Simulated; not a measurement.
# How long does r²SCAN take for C2H3FS2?

C2H3FS2 (SMILES FCC(=S)S) has 8 atoms, and is taken here as neutral and with spin multiplicity 3, which need not be its ground state. A run at the r²SCAN/STO-3G level (36 basis functions) finished in 1.9 s, on 2 threads of an Arm Neoverse V2.

Neighbour distances include: C–S 1.62 to 1.72 Å, C–F 1.38 Å, C–C 1.51 Å, S–H 1.35 Å. Single points, computed with an electronic-structure code. Settings: unrestricted. Each one ran with 2 threads of an Arm Neoverse V2.
- PBEsol-D3(BJ) (def2-mTZVP, 110 functions): 12 s; energy −971.77782 hartree
- r²SCAN (STO-3G, 36 functions; no search from other starts; also forces): 1.9 s; energy −962.80738 hartree, dipole 0.71 D

No cost ratio is given, since the runs differ in settings.

The r²SCAN/STO-3G run was launched with `dft run in.yaml --threads 2 --pin off --events-out ev --progress --plain --max-ram 4352MiB`.

Times are wall-clock times, each measured once on a shared host, where other jobs can slow it. The times of the program are those of a development build of December 2026. Unless noted, its times include a search for a lower state from other starts. The results hold for the settings shown, and need not be converged.
